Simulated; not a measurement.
How long does PBE0 take for CH6S2Si2?

CH6S2Si2 (SMILES [SiH3][SiH]1CSS1) has 11 atoms, and is taken here as neutral and with spin multiplicity 1. A geometry optimisation at the PBE0-D4/def2-TZVP level (215 basis functions) took 36 s, on 4 threads of an Arm Neoverse V1.

Neighbour distances at the start include: S–S 2.18 Å, Si–S 2.19 Å, Si–Si 2.35 Å, C–S 1.85 Å. Geometry optimisations, computed with an electronic-structure code.

Method   Basis                      Energy (hartree)  Dipole (D)  Wall time  Hardware
PBE-D4   def2-SVP (116 functions)   −1415.93816       2.20        29 s       1 thread, Intel Xeon Platinum 8488C (Sapphire Rapids)
PBE0-D4  def2-TZVP (215 functions)  −1416.59918       2.18        36 s       4 threads, Arm Neoverse V1

No ratio is drawn from the two times, since the runs differ in hardware and settings.

The PBE0-D4/def2-TZVP run was launched with:
    dft run in.yaml --threads 4 --pin off --events-out ev --progress --plain --max-ram 10444MiB

Times are wall-clock times, each measured once on a host shared with other jobs, which makes it rough. The times of the program are those of a development build of December 2026. Unless noted, its times include a search for a lower state from other starts. Results belong to these settings; their convergence is not shown here.
